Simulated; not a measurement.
# What PBE and CCSD(T) cost for Ag3

Ag3 has 3 atoms, and is taken here with a charge of −1 and with spin multiplicity 1. A run at the CCSD(T)/def2-TZVPD level (120 basis functions) finished in 18 s, on 4 threads of an Arm Neoverse V2, building on an earlier run. Every run below took under a minute.

Neighbour distances: Ag–Ag 2.65 to 2.66 Å. Single points, computed with an electronic-structure code. Settings: no search from other starts. Hardware for each run: 4 threads of an Arm Neoverse V2.

| Method | Basis | Energy (hartree) | Correlation energy (hartree) | HOMO–LUMO gap (eV) | Wall time | Notes |
| --- | --- | --- | --- | --- | --- | --- |
| PBE-D4 | def2-TZVPD (120 functions) | −441.13556 | – | 1.73 | 1.1 s | core potential; started from an earlier run |
| r²SCAN-D4 | def2-TZVPD (120 functions) | −441.22951 | – | 1.92 | 2.6 s | core potential; started from an earlier run |
| HF | STO-3G (81 functions) | −15439.44278 | – | 8.61 | 1.6 s |  |
| B3LYP-D4 | def2-TZVPD (120 functions) | −441.25839 | – | 2.50 | 1.4 s | core potential; started from an earlier run |
| HSE06-D4 | def2-TZVPD (120 functions) | −441.06023 | – | 2.08 | 1.4 s | core potential; started from an earlier run |
| r²SCANh-D4 | def2-TZVPD (120 functions) | −441.17657 | – | 2.32 | 2.6 s | core potential; started from an earlier run |
| B2PLYP | def2-TZVPD (120 functions) | −440.64062 | – | – | 3.0 s | no frozen orbitals; core potential; started from an earlier run |
| RPA@PBE | def2-TZVPD (120 functions) | −440.25024 | −1.91925 | – | 2.8 s | no frozen orbitals; core potential; started from an earlier run |
| CCSD(T) | def2-TZVPD (120 functions) | −439.83193 | −1.43203 | – | 18 s | no frozen orbitals; core potential; started from an earlier run |

No ratio to PBE-D4/def2-TZVPD is drawn for the higher levels, because of a start from an earlier run. The highest filled level lies above zero in at least one run, where the extra charge is then held only by the finite basis.

The CCSD(T)/def2-TZVPD run was launched with `dft run in.yaml --threads 4 --pin off --events-out ev --progress --plain --max-ram 3916MiB`.

Times are wall-clock times, each measured once on a host shared with other jobs, which makes it rough. The program was a development build of December 2026, and later builds may differ in speed. Results belong to these settings; their convergence is not shown here.
